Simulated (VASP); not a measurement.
# Timings for SbAs3: PBE and r²SCAN

The system is a crystal of composition SbAs3. A run at the r²SCAN level (4 atoms, 9×9×3 k mesh) finished in 7.1 min in VASP, with 1 MPI rank on an AMD EPYC (Zen 5).

Cell: 4 atoms, space group Cmmm, edges of 3.126, 3.126 and 10.225 Å, angles of 90°, 90° and 109.8°, 23.50 Å³ per atom. Single points with forces and stress, computed with VASP 6.6.1. Settings: a 9×9×3 k mesh.

| Method | Basis | Gap (eV) | Pressure (GPa) | Largest force (eV/Å) | Wall time | Hardware | Notes |
| --- | --- | --- | --- | --- | --- | --- | --- |
| PBE | PAW (As, Sb), 520 eV | none | −5.9 | 0.434 | 75 s | 1 MPI rank, Intel Xeon Platinum 8259CL (Cascade Lake) | no spin polarisation; also fields on a grid |
| r²SCAN | PAW (As, Sb), 550 eV | – | −6.8 | 0.419 | 7.1 min | 1 MPI rank, AMD EPYC (Zen 5) | spin-polarised; total moment held; also populations |

No cost ratio is given, since the runs differ in hardware and settings. The time of r²SCAN includes a first step with PBE, which took 89 s.

Each step of the r²SCAN run was launched with `mpirun -np 1 vasp_std > vasp.out`.

Each time is the wall time of a single run on a shared host, where other jobs can slow it. Results belong to these settings; their convergence is not shown here.
